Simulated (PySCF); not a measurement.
# C6H9NS: results and run times by method

C6H9NS (SMILES CSc1cccn1C) has 17 atoms, and is taken here as neutral and with spin multiplicity 1. An NMR calculation at the PBE0/pcSseg-1 level (188 basis functions) took 27 s in PySCF, on 1 thread of an Arm Neoverse V1. Every run below took under a minute.

Neighbour distances: C–S 1.76 to 1.81 Å, C–N 1.36 to 1.43 Å, C–C 1.37 to 1.41 Å, C–H 1.07 to 1.09 Å. NMR calculations, computed with PySCF 2.14.0 (with in-house routines). Settings: density fitting. Each run used 1 thread of an Arm Neoverse V1.
- HCTH407 (MINI, 53 functions; also fields on a grid): 15 s; mean C shielding 144.5 ppm, mean H shielding 27.04 ppm, HOMO–LUMO gap 4.78 eV
- OLYP (IGLO-II, 243 functions): 47 s; mean C shielding 102.6 ppm, mean H shielding 28.17 ppm, HOMO–LUMO gap 4.08 eV
- PBE0 (pcSseg-1, 188 functions; also field gradients): 27 s; mean C shielding 98.8 ppm, mean H shielding 27.64 ppm, HOMO–LUMO gap 6.18 eV

No ratio to HCTH407/MINI is drawn for PBE0/pcSseg-1, since the runs differ in settings.

Times are wall-clock times, each measured once on a shared host, where other jobs can slow it. The results hold for the settings shown, and need not be converged.
